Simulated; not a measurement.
# C3H5NO: results and run times by method

C3H5NO has 10 atoms, and is taken here with a charge of +1 and with spin multiplicity 2. A run at the CCSD(T)/def2-SVP level (95 basis functions) took 2.4 min, on 1 thread of an AMD EPYC 7R43 (Zen 3). Every run below took under five minutes.

Neighbour distances include: C–O 1.21 Å, C–N 1.36 Å, C–C 1.32 to 1.49 Å, N–H 1.00 Å. Single points, run with an electronic-structure code. Settings: def2-SVP (95 functions); unrestricted. Hardware for each run: 1 thread of an AMD EPYC 7R43 (Zen 3).

| Method | Energy (hartree) | Correlation energy (hartree) | Wall time | Notes |
| --- | --- | --- | --- | --- |
| PBE | −246.47281 | – | 21 s |  |
| SVWN5 | −244.70082 | – | 9.9 s |  |
| r²SCAN | −246.62290 | – | 55 s |  |
| HF | −245.33448 | – | 17 s |  |
| B3LYP | −246.76159 | – | 38 s |  |
| HSE06 | −246.46678 | – | 26 s |  |
| ωB97M-V | −246.65730 | – | 95 s |  |
| B2PLYP | −246.50755 | – | 30 s | 5 frozen orbitals |
| MP2 | −246.01294 | −0.67845 | 18 s | 5 frozen orbitals |
| RPA@PBE | −246.41174 | −1.17135 | 37 s | 5 frozen orbitals |
| CCSD(T) | −246.08975 | −0.75527 | 2.4 min | 5 frozen orbitals |

No ratio to PBE is drawn for the higher levels, because of different settings or searches for a lower state. MP2 gives 90 % of the correlation energy of CCSD(T).

The CCSD(T) run was launched with `dft run job.yaml --threads 1 --pin off --max-ram 3480MiB --events-out events.jsonl --progress --plain --runs-dir runs`.

Times are wall-clock times, each measured once on a shared host, where other jobs can slow it. The times of the program are those of a development build of December 2026. Unless noted, its times include a search for a lower state from other starts. The results hold for the settings shown, and need not be converged.
